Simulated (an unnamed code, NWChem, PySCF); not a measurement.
GaSiH5O: results and run times by method

GaSiH5O (SMILES [SiH3][O][GaH2]) has 8 atoms, and is taken here as neutral and with spin multiplicity 1. A run at the CCSD(T)/def2-TZVPP level (191 basis functions) finished in 33 s in the unnamed code, on 4 threads of an Arm Neoverse V2.

Neighbour distances: Ga–O 1.78 Å, Si–O 1.63 Å, Ga–H 1.56 Å, Si–H 1.49 Å. Single points, computed with the unnamed code. Each one ran with 4 threads of an Arm Neoverse V2.

Method        Basis                       Energy (hartree)  Correlation energy (hartree)  HOMO–LUMO gap (eV)  Dipole (D)  Wall time  Notes
BLYP-D4       def2-TZVPP (191 functions)  −2292.72691       –                             4.64                –           1.1 s
revPBE-D4     def2-TZVPP (191 functions)  −2292.45032       –                             4.76                –           1.1 s
B97M-V        def2-TZVPP (191 functions)  −2292.20657       –                             5.18                –           5.5 s
r²SCAN-D4     def2-TZVPP (191 functions)  −2292.59348       –                             5.32                1.42        3.2 s      also forces
CAM-B3LYP-D4  def2-TZVPP (191 functions)  −2292.77717       –                             9.16                –           1.9 s
HSE06-D4      def2-TZVPP (191 functions)  −2292.19721       –                             6.11                –           1.9 s
PBE0-D4       def2-TZVPP (191 functions)  −2292.20865       –                             6.88                –           1.8 s
B2PLYP        def2-TZVPP (191 functions)  −2292.13369       –                             –                   –           2.7 s      15 frozen orbitals
MP2           def2-QZVPP (366 functions)  −2290.98926       −0.87194                      –                   –           9.5 s      15 frozen orbitals
RPA@PBE       def2-TZVPP (191 functions)  −2290.99515       −0.99585                      –                   –           2.5 s      15 frozen orbitals
CCSD(T)       def2-TZVPP (191 functions)  −2290.70642       −0.64355                      –                   –           33 s       15 frozen orbitals

At the same numerical settings on the same kind of machine, B2PLYP/def2-TZVPP took about 2.4 times as long as BLYP-D4/def2-TZVPP, RPA@PBE/def2-TZVPP about 2.1 times and CCSD(T)/def2-TZVPP about 29 times. No ratio to BLYP-D4/def2-TZVPP is drawn for r²SCAN-D4/def2-TZVPP or MP2/def2-QZVPP, since the runs differ in settings.

Another geometry was used too. Neighbour distances: Ga–O 1.79 Å, Si–O 1.63 Å, Ga–H 1.56 Å, Si–H 1.49 Å. Single points, computed with PySCF 2.14.0. Settings: def2-TZVPP (191 functions). Each run used 1 thread of an Arm Neoverse V1.

Method     Energy (hartree)  Correlation energy (hartree)  HOMO–LUMO gap (eV)  Dipole (D)  Notes
PBE-D4     −2292.13555       –                             4.69                1.36
r²SCAN-D4  −2292.59349       –                             5.32                1.42
M06-2X     −2292.60944       –                             8.78                1.47
B2PLYP     −2292.13369       –                             –                   –           15 frozen orbitals
MP2        −2290.65934       −0.59648                      –                   –           15 frozen orbitals

No ratio to PBE-D4 is drawn for the higher levels, since the runs differ in settings.

Another geometry was used too. Neighbour distances: Ga–O 1.73 Å, Si–O 1.64 Å, Ga–H 1.55 Å, Si–H 1.46 to 1.47 Å. Single points with forces, run with NWChem 7.3.0. Each run used 1 thread of an Intel Xeon Platinum 8488C (Sapphire Rapids).

Method  Basis                      Energy (hartree)  Correlation energy (hartree)  HOMO–LUMO gap (eV)  Dipole (D)  Notes
BP86    6-31G** (89 functions)     −2292.59521       –                             4.43                0.19
M06-2X  def2-TZVP (146 functions)  −2292.60281       –                             8.60                0.45
MP2     6-31G* (74 functions)      −2290.18437       −0.49201                      –                   –           15 frozen orbitals

No ratio to BP86/6-31G** is drawn for M06-2X/def2-TZVP or MP2/6-31G*, since the runs differ in settings.

The CCSD(T)/def2-TZVPP run was launched with:
    dft run in.yaml --threads 4 --pin off --events-out ev --progress --plain --max-ram 10444MiB

Each time is the wall time of a single run on a host shared with other jobs, which makes it rough. The unnamed code was a development build of December 2026, and later builds may differ in speed. Unless noted, its times include a search for a lower state from other starts. The results hold for the settings shown, and need not be converged.
